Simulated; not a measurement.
# CH4F2MoO3 at 2 levels of theory: results, times and hardware

CH4F2MoO3 has 11 atoms, and is taken here as neutral and with spin multiplicity 1. A run at the r²SCAN-D4/def2-SVP level (135 basis functions) took 4.2 s, on 2 threads of an Arm Neoverse V1. Every run below took under ten seconds.

Neighbour distances include: Mo–F 1.78 to 1.80 Å, Mo–O 1.71 to 1.85 Å, O–O 1.35 Å, C–O 1.38 Å. Single points, computed with an electronic-structure code. Each run used 2 threads of an Arm Neoverse V1.

| Method | Basis | Energy (hartree) | HOMO–LUMO gap (eV) | Wall time | Notes |
| --- | --- | --- | --- | --- | --- |
| r²SCAN-D4 | def2-SVP (135 functions) | −533.54657 | 2.61 | 4.2 s | no search from other starts; core potential |
| HF | STO-3G (61 functions) | −4393.36404 | – | 0.78 s |  |

No cost ratio is given, since the runs differ in settings.

The r²SCAN-D4/def2-SVP run was launched with `dft run input.yaml --threads 2 --pin off --max-ram 6090MiB --events-out events.jsonl --progress --plain --runs-dir runs`.

Each time is the wall time of a single run on a host shared with other jobs, which makes it rough. The times of the program are those of a development build of December 2026. Unless noted, its times include a search for a lower state from other starts. The results hold for the settings shown, and need not be converged.
